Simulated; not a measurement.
# How long does r²SCAN take for CuAl4?

The system is a crystal of composition CuAl4. A run at the r²SCAN level (5 atoms, 12×12×12 k mesh) finished in 3.1 min, on 1 thread of an Intel Xeon at 2.7 GHz. Every run below took under five minutes.

Cell: 5 atoms, space group I4/m, edges of 4.830 Å, angles of 99.8°, 99.8° and 131.2°, 15.44 Å³ per atom. Single points with forces, stress, bands on a path, DOS, Bader charges, populations and fields on a grid, computed with an electronic-structure code. Settings: a 12×12×12 k mesh; no spin polarisation. Hardware for each run: 1 thread of an Intel Xeon at 2.7 GHz.
- LDA (plane waves to 420 eV with PAW): 2.1 min; no gap, pressure −4.9 GPa, largest force 0.058 eV/Å
- PBE (plane waves to 420 eV with PAW): 1.9 min; no gap, pressure 0.0 GPa, largest force 0.001 eV/Å
- r²SCAN (plane waves to 500 eV with PAW): 3.1 min; no gap, pressure −3.0 GPa, largest force 0.003 eV/Å

No ratio to PBE is drawn for r²SCAN, since the runs differ in settings.

The r²SCAN run was launched with `dft run input.yaml --threads 1 --pin off --max-ram 2560MiB --backend cpu --events-out ev --progress --plain --runs-dir out`.

Times are wall-clock times, each measured once on a host shared with other jobs, which makes it rough. The program was a development build of December 2026, and later builds may differ in speed. The results hold for the settings shown, and need not be converged.
